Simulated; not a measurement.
# C6H8O at 3 levels of theory: results, times and hardware

C6H8O (SMILES C#CC(C=O)CC) has 15 atoms, and is taken here as neutral and with spin multiplicity 1. A run at the CCSD(T)/def2-SVP level (138 basis functions) needed 57 s, on 2 threads of an Arm Neoverse V1. Every run below took under a minute.

Neighbour distances: C–O 1.21 Å, C–C 1.22 to 1.54 Å, C–H 1.08 to 1.13 Å. Single points, computed with an electronic-structure code. Each run used 2 threads of an Arm Neoverse V1.

| Method | Basis | Energy (hartree) | Correlation energy (hartree) | Wall time | Notes |
| --- | --- | --- | --- | --- | --- |
| MP2 | def2-TZVPP (329 functions) | −307.97320 | −1.20702 | 19 s | 7 frozen orbitals |
| CCSD(T) | def2-SVP (138 functions) | −307.50464 | −1.08381 | 57 s | 7 frozen orbitals |

No ratio is drawn from the two times, since the runs differ in settings.

Another geometry was used too. Neighbour distances: C–O 1.20 Å, C–C 1.20 to 1.54 Å, C–H 1.05 to 1.11 Å. Single point, computed with an electronic-structure code. Settings: def2-SVP (138 functions); no search from other starts. r²SCAN-D4 took 3.3 s on 2 threads of an Arm Neoverse V1. Result: energy −308.17806 hartree, HOMO–LUMO gap 4.32 eV.

The CCSD(T)/def2-SVP run was launched with `dft run input.yaml --threads 2 --pin off --max-ram 5220MiB --events-out events.jsonl --progress --plain --runs-dir runs`.

Each time is the wall time of a single run on a shared host, where other jobs can slow it. The program was a development build of December 2026, and later builds may differ in speed. Unless noted, its times include a search for a lower state from other starts. Results belong to these settings; their convergence is not shown here.
